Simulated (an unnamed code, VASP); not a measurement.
# K3BAs2: PBEsol and r²SCAN

The system is a crystal of composition K3BAs2. A relaxation of cell and atoms at the r²SCAN+rVV10 level (12 atoms, 4×4×4 k mesh) took 42 s in the unnamed code, on one NVIDIA H100 GPU and 2 threads of an AMD EPYC 7R13 (Zen 3).

Starting cell: 12 atoms, space group C2/c, edges of 6.556, 6.556 and 9.059 Å, angles of 105.3°, 105.3° and 86.6°, 30.18 Å³ per atom. Relaxation of cell and atoms, run with the unnamed code. Settings: plane waves to 500 eV with PAW; a 4×4×4 k mesh; no spin polarisation. r²SCAN+rVV10 took 42 s on one NVIDIA H100 GPU and 2 threads of an AMD EPYC 7R13 (Zen 3). Result: relaxed volume 30.30 Å³/atom, gap 1.83 eV.

The cell is the same as at the start above. Single point with forces and stress, computed with VASP 6.6.1. Settings: plane waves to 500 eV with PAW (As, B, K_sv); a 4×4×4 k mesh; no spin polarisation; PBEsol. Result: gap 1.38 eV, pressure 0.2 GPa, largest force 0.130 eV/Å.

Each time is the wall time of a single run on a host shared with other jobs, which makes it rough. Other jobs may have used the GPU too. The unnamed code was a development build of December 2026, and later builds may differ in speed. Gaps are read on the k mesh, which can miss the band edges. Results belong to these settings; their convergence is not shown here.
